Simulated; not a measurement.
Timings for Si2H6SO3: PBE, CCSD(T) and more

Si2H6SO3 (SMILES O[SiH2]S[SiH](O)O) has 12 atoms, and is taken here as neutral and with spin multiplicity 1. A run at the CCSD(T)/def2-TZVPP level (303 basis functions) took 13 s, on one NVIDIA H100 GPU and 2 threads of an AMD EPYC 7R13 (Zen 3).

Neighbour distances: Si–S 2.13 to 2.15 Å, Si–O 1.63 to 1.65 Å, Si–H 1.48 Å, O–H 0.96 Å. Single points, computed with an electronic-structure code. Hardware for each run: one NVIDIA H100 GPU and 2 threads of an AMD EPYC 7R13 (Zen 3).

Method     Basis                       Energy (hartree)  Correlation energy (hartree)  HOMO–LUMO gap (eV)  Dipole (D)  Wall time  Notes
PBE-D4     def2-TZVPP (303 functions)  −1206.10931       –                             5.62                1.72        3.9 s      also forces
r²SCAN-D4  def2-TZVPP (303 functions)  −1206.63291       –                             6.28                1.71        4.6 s      also forces
PBE0-D4    def2-TZVPP (303 functions)  −1206.20014       –                             7.73                –           3.3 s
ωB97M-V    def2-TZVPP (303 functions)  −1206.68743       –                             11.65               1.71        9.5 s      also forces
ωB97X-V    def2-TZVPP (303 functions)  −1206.58649       –                             12.13               –           6.5 s
B2PLYP     def2-TZVPP (303 functions)  −1206.30563       –                             –                   –           6.0 s      18 frozen orbitals
MP2        def2-QZVPP (561 functions)  −1205.12210       −1.23567                      –                   –           8.0 s      18 frozen orbitals
CCSD(T)    def2-TZVPP (303 functions)  −1205.07208       −1.22662                      –                   –           13 s       18 frozen orbitals

No ratio to PBE-D4/def2-TZVPP is drawn for the higher levels, because of different settings or a GPU on a shared host. A busy host probably lengthened the run of PBE0-D4/def2-TZVPP.

The CCSD(T)/def2-TZVPP run was launched with:
    dft run in.yaml --threads 2 --pin off --events-out ev --progress --plain --max-ram 22528MiB --backend cuda --devices 0, --max-vram 18GiB

Each time is the wall time of a single run on a host shared with other jobs, which makes it rough. Other jobs may have used the GPU too. The program was a development build of December 2026, and later builds may differ in speed. Unless noted, its times include a search for a lower state from other starts. Results belong to these settings; their convergence is not shown here.
